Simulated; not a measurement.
# Timings for C2HFKNa: r²SCAN and PBE0

C2HFKNa has 6 atoms, and is taken here as neutral and with spin multiplicity 3, which need not be its ground state. A run at the PBE0/def2-TZVPD level (194 basis functions) took 2.2 min, on 2 threads of an Arm Neoverse V1. Every run below took under five minutes.

Neighbour distances include: K–Na 3.27 Å, K–F 2.34 Å, K–C 2.84 to 3.23 Å, Na–F 2.02 Å. Single point, run with an electronic-structure code. Settings: def2-TZVPD (194 functions); unrestricted. PBE0 took 2.2 min on 2 threads of an Arm Neoverse V1. Result: energy −938.34018 hartree.

Another geometry was used too. Neighbour distances include: K–Na 3.18 Å, K–F 2.14 Å, K–C 2.68 to 2.90 Å, Na–F 1.90 Å. Single point, run with an electronic-structure code. Settings: def2-SVP (86 functions); unrestricted; no search from other starts. r²SCAN-D4 took 9.9 s on 2 threads of an Arm Neoverse V1. Result: energy −938.28721 hartree.

The PBE0/def2-TZVPD run was launched with `dft run input.yaml --threads 2 --pin off --max-ram 4350MiB --events-out events.jsonl --progress --plain --runs-dir runs`.

Times are wall-clock times, each measured once on a host shared with other jobs, which makes it rough. The times of the program are those of a development build of December 2026. Unless noted, its times include a search for a lower state from other starts. Results belong to these settings; their convergence is not shown here.
